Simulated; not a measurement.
# Timings for CaSe: PBE and r²SCAN

The system is a crystal of composition CaSe. A run at the r²SCAN level (8 atoms, 6×6×2 k mesh) finished in 18 s, on 2 threads of an Arm Neoverse V2.

Cell: 8 atoms, space group P6_3mc, edges of 4.715, 4.715 and 14.572 Å, angles of 90°, 90° and 120°, 35.07 Å³ per atom. Single points with forces and stress, run with an electronic-structure code. Settings: a 6×6×2 k mesh; no spin polarisation. Hardware for each run: 2 threads of an Arm Neoverse V2.
- PBE (plane waves to 420 eV with PAW; also bands on a path): 13 s; gap 3.12 eV, pressure 0.4 GPa
- r²SCAN (plane waves to 500 eV with PAW): 18 s; gap 3.61 eV, pressure 0.0 GPa

No ratio is drawn from the two times, since the runs differ in settings.

Starting cell: 8 atoms, space group P6_3mc, edges of 4.912, 4.912 and 11.640 Å, angles of 90°, 90° and 120°, 30.40 Å³ per atom. Relaxation of cell and atoms, computed with an electronic-structure code. Settings: plane waves to 500 eV with PAW; a 6×6×2 k mesh; no spin polarisation. r²SCAN+rVV10 took 75 s on 4 threads of an Arm Neoverse V1. Result: relaxed volume 30.95 Å³/atom, gap 2.74 eV.

The r²SCAN run was launched with `dft run input.yaml --threads 2 --pin off --max-ram 3686MiB --backend cpu --events-out ev --progress --plain --runs-dir out`.

Times are wall-clock times, each measured once on a host shared with other jobs, which makes it rough. The program was a development build of December 2026, and later builds may differ in speed. Gaps are read on the k mesh, which can miss the band edges. Results belong to these settings; their convergence is not shown here.
